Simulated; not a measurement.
# What r²SCAN and CCSD(T) cost for CH4Al2N

CH4Al2N has 8 atoms, and is taken here as neutral and with spin multiplicity 2. A run at the CCSD(T)/def2-SVP level (84 basis functions) finished in 7.5 s, on 2 threads of an Arm Neoverse V1. Every run below took under ten seconds.

Neighbour distances include: Al–Al 2.65 Å, Al–N 1.82 Å, Al–C 1.94 Å, Al–H 1.58 Å. Single points, computed with an electronic-structure code. Settings: unrestricted. Each run used 2 threads of an Arm Neoverse V1.
- MP2 (def2-TZVPP, 202 functions; 12 frozen orbitals): 7.8 s; energy −579.04321 hartree, correlation energy −0.49640 hartree
- CCSD(T) (def2-SVP, 84 functions; 12 frozen orbitals): 7.5 s; energy −578.71651 hartree, correlation energy −0.45190 hartree

No cost ratio is given, since the runs differ in settings.

Another geometry was used too. Neighbour distances include: Al–Al 2.62 Å, Al–N 1.83 Å, Al–C 1.99 Å, Al–H 1.53 Å. Single point, computed with an electronic-structure code. Settings: def2-SVP (84 functions); unrestricted; no search from other starts. r²SCAN-D4 took 3.6 s on 2 threads of an Arm Neoverse V1. Result: energy −579.78207 hartree.

The CCSD(T)/def2-SVP run was launched with `dft run input.yaml --threads 2 --pin off --max-ram 4350MiB --events-out events.jsonl --progress --plain --runs-dir runs`.

Each time is the wall time of a single run on a host shared with other jobs, which makes it rough. The program was a development build of December 2026, and later builds may differ in speed. Unless noted, its times include a search for a lower state from other starts. The results hold for the settings shown, and need not be converged.
